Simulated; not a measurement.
# The cost of calculations on WTlS3

The system is a crystal of composition WTlS3. A run at the r²SCAN level (10 atoms, 6×6×8 k mesh) needed 11 min, on 1 thread of an Arm Neoverse N1.

Cell: 10 atoms, space group P6_3/mmc, edges of 7.031, 7.031 and 5.614 Å, angles of 90°, 90° and 120°, 24.04 Å³ per atom. Single points with forces, stress, bands on a path, DOS, Bader charges, populations and fields on a grid, run with an electronic-structure code. Settings: a 6×6×8 k mesh; no spin polarisation. Hardware for each run: 1 thread of an Arm Neoverse N1.

| Method | Basis | Gap (eV) | Pressure (GPa) | Largest force (eV/Å) | Wall time |
| --- | --- | --- | --- | --- | --- |
| PBE | PAW, 420 eV | none | 0.0 | 0.000 | 6.3 min |
| r²SCAN | PAW, 500 eV | none | −1.5 | 0.189 | 11 min |

No ratio is drawn from the two times, since the runs differ in settings.

The r²SCAN run was launched with `dft run input.yaml --threads 1 --pin off --max-ram 2560MiB --backend cpu --events-out ev --progress --plain --runs-dir out`.

Times are wall-clock times, each measured once on a host shared with other jobs, which makes it rough. The times of the program are those of a development build of December 2026. The results hold for the settings shown, and need not be converged.
